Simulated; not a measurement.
# C2H8BGaSi: results and run times by method

C2H8BGaSi (SMILES B[Si]1([GaH2])CC1) has 13 atoms, and is taken here as neutral and with spin multiplicity 1. A run at the CCSD(T)/def2-TZVPP level (295 basis functions) took 8.5 s, on one NVIDIA H100 GPU and 2 threads of an AMD EPYC 7R13 (Zen 3). Every run below took under ten seconds.

Neighbour distances include: Ga–Si 2.36 Å, Si–C 1.95 Å, B–Si 1.95 Å, C–C 1.46 Å. Single points, computed with an electronic-structure code. Each one ran with one NVIDIA H100 GPU and 2 threads of an AMD EPYC 7R13 (Zen 3).

| Method | Basis | Energy (hartree) | Correlation energy (hartree) | HOMO–LUMO gap (eV) | Dipole (D) | Wall time | Notes |
| --- | --- | --- | --- | --- | --- | --- | --- |
| PBE-D4 | def2-TZVPP (295 functions) | −2319.60521 | – | 2.82 | 1.39 | 2.2 s | also forces |
| r²SCAN-D4 | def2-TZVPP (295 functions) | −2320.09300 | – | 3.19 | 1.34 | 2.2 s | also forces |
| PBE0-D4 | def2-TZVPP (295 functions) | −2319.69209 | – | 4.52 | – | 1.7 s |  |
| ωB97M-V | def2-TZVPP (295 functions) | −2319.99646 | – | 8.24 | 0.87 | 4.7 s | also forces |
| ωB97X-V | def2-TZVPP (295 functions) | −2319.94038 | – | 8.52 | – | 2.3 s |  |
| B2PLYP | def2-TZVPP (295 functions) | −2319.59771 | – | – | – | 4.0 s | 17 frozen orbitals |
| MP2 | def2-QZVPP (570 functions) | −2318.35754 | −1.08350 | – | – | 7.0 s | 17 frozen orbitals |
| CCSD(T) | def2-TZVPP (295 functions) | −2318.10630 | −0.88583 | – | – | 8.5 s | 17 frozen orbitals |

No ratio to PBE-D4/def2-TZVPP is drawn for the higher levels, because of different settings or a GPU on a shared host.

The CCSD(T)/def2-TZVPP run was launched with `dft run in.yaml --threads 2 --pin off --events-out ev --progress --plain --max-ram 22528MiB --backend cuda --devices 0, --max-vram 18GiB`.

Times are wall-clock times, each measured once on a host shared with other jobs, which makes it rough. Other jobs may have used the GPU too. The program was a development build of December 2026, and later builds may differ in speed. Unless noted, its times include a search for a lower state from other starts. Results belong to these settings; their convergence is not shown here.
